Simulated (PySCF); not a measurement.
# How long does BHandHLYP take for C2H4B2F2Si?

C2H4B2F2Si (SMILES C#CB(F)B[SiH2]F) has 11 atoms, and is taken here as neutral and with spin multiplicity 1. An NMR calculation at the BHandHLYP/pcSseg-1 level (146 basis functions) finished in 11 s in PySCF, on 1 thread of an Arm Neoverse V2. Every run below took under a minute.

Neighbour distances include: Si–F 1.64 Å, B–Si 2.00 Å, B–F 1.33 Å, C–C 1.22 Å. NMR calculations, run with PySCF 2.14.0 (with in-house routines). Settings: pcSseg-1 (146 functions); density fitting. Each run used 1 thread of an Arm Neoverse V2.
- BLYP: 16 s; mean C shielding 73.7 ppm, mean H shielding 24.80 ppm, HOMO–LUMO gap 3.16 eV
- KT3: 16 s; mean C shielding 89.1 ppm, mean H shielding 24.84 ppm, HOMO–LUMO gap 3.24 eV
- BHandHLYP: 11 s; mean C shielding 81.7 ppm, mean H shielding 25.13 ppm, HOMO–LUMO gap 7.51 eV
- LC-ωPBE: 21 s; mean C shielding 82.8 ppm, mean H shielding 24.75 ppm, HOMO–LUMO gap 10.28 eV
- ωB97X-D: 15 s; mean C shielding 82.2 ppm, mean H shielding 24.93 ppm, HOMO–LUMO gap 9.02 eV

At the same numerical settings on the same kind of machine, ωB97X-D took about as long as BLYP.

Times are wall-clock times, each measured once on a host shared with other jobs, which makes it rough. The results hold for the settings shown, and need not be converged.
